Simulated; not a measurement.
# How long does CCSD(T) take for C2H4BO?

C2H4BO has 8 atoms, and is taken here with a charge of +1 and with spin multiplicity 1. A run at the CCSD(T)/def2-TZVPP level (180 basis functions) finished in 55 s, on 2 threads of an Arm Neoverse V1.

Neighbour distances: C–O 1.35 Å, B–C 1.38 to 1.42 Å, O–H 0.98 Å, C–H 1.09 Å. Single points, run with an electronic-structure code. Settings: def2-TZVPP (180 functions). Each run used 2 threads of an Arm Neoverse V1.

| Method | Energy (hartree) | Correlation energy (hartree) | HOMO–LUMO gap (eV) | Wall time | Notes |
| --- | --- | --- | --- | --- | --- |
| PBE-D4 | −178.06876 | – | – | 1.9 s |  |
| r²SCAN-D4 | −178.18199 | – | – | 3.5 s |  |
| B3LYP-D4 | −178.30038 | – | – | 3.3 s |  |
| PBE0-D4 | −178.06915 | – | 4.07 | 2.5 s |  |
| ωB97M-V | −178.20606 | – | – | 8.0 s |  |
| CCSD(T) | −177.90927 | −0.69501 | – | 55 s | 4 frozen orbitals |

At the same numerical settings on the same kind of machine, r²SCAN-D4 took about 1.9 times as long as PBE-D4, ωB97M-V about 4.3 times and CCSD(T) about 29 times.

The CCSD(T) run was launched with `dft run in.yaml --threads 2 --pin off --events-out ev --progress --plain --max-ram 4352MiB`.

Times are wall-clock times, each measured once on a shared host, where other jobs can slow it. The times of the program are those of a development build of December 2026. Unless noted, its times include a search for a lower state from other starts. The results hold for the settings shown, and need not be converged.
